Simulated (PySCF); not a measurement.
# C5H10GeSi: results and run times by method

C5H10GeSi (SMILES C=C[SiH2]C#[C][GeH2][CH3]) has 17 atoms, and is taken here as neutral and with spin multiplicity 1. An NMR calculation at the PBE0/pcSseg-1 level (200 basis functions) took 32 s in PySCF, on 1 thread of an Arm Neoverse V1. Every run below took under a minute.

Neighbour distances include: Ge–C 1.91 to 1.95 Å, Si–C 1.84 to 1.87 Å, C–C 1.22 to 1.34 Å, Ge–H 1.54 Å. NMR calculations, computed with PySCF 2.14.0 (with in-house routines). Settings: pcSseg-1 (200 functions); density fitting. Hardware for each run: 1 thread of an Arm Neoverse V1.

| Method | Mean C shielding (ppm) | Mean H shielding (ppm) | HOMO–LUMO gap (eV) | Wall time | Notes |
| --- | --- | --- | --- | --- | --- |
| CAM-B3LYP | 78.4 | 27.53 | 9.80 | 41 s |  |
| PBE0 | 81.2 | 27.30 | 7.38 | 32 s | continuum solvent, dimethylsulfoxide |

No cost ratio is given, since the runs differ in settings.

Times are wall-clock times, each measured once on a shared host, where other jobs can slow it. The results hold for the settings shown, and need not be converged.
